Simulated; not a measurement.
# How long does r²SCAN take for GaGeNH?

GaGeNH has 4 atoms, and is taken here with a charge of −1 and with spin multiplicity 1. A run at the r²SCAN-D4/def2-SVPD level (104 basis functions) took 1.6 s, on 2 threads of an Arm Neoverse V1. Every run below took under ten seconds.

Neighbour distances: Ga–Ge 2.71 Å, Ge–N 1.64 Å. No bond of normal length joins GaGeN and H, which come within 2.11 Å. Single points, computed with an electronic-structure code. Hardware for each run: 2 threads of an Arm Neoverse V1.

| Method | Basis | Energy (hartree) | Wall time | Notes |
| --- | --- | --- | --- | --- |
| r²SCAN-D4 | def2-SVPD (104 functions) | −4056.57242 | 1.6 s | no search from other starts |
| HF | STO-3G (42 functions) | −4006.63087 | 1.6 s |  |

No cost ratio is given, since the runs differ in settings.

The r²SCAN-D4/def2-SVPD run was launched with `dft run input.yaml --threads 2 --pin off --max-ram 4350MiB --events-out events.jsonl --progress --plain --runs-dir runs`.

Each time is the wall time of a single run on a host shared with other jobs, which makes it rough. The program was a development build of December 2026, and later builds may differ in speed. Unless noted, its times include a search for a lower state from other starts. The results hold for the settings shown, and need not be converged.
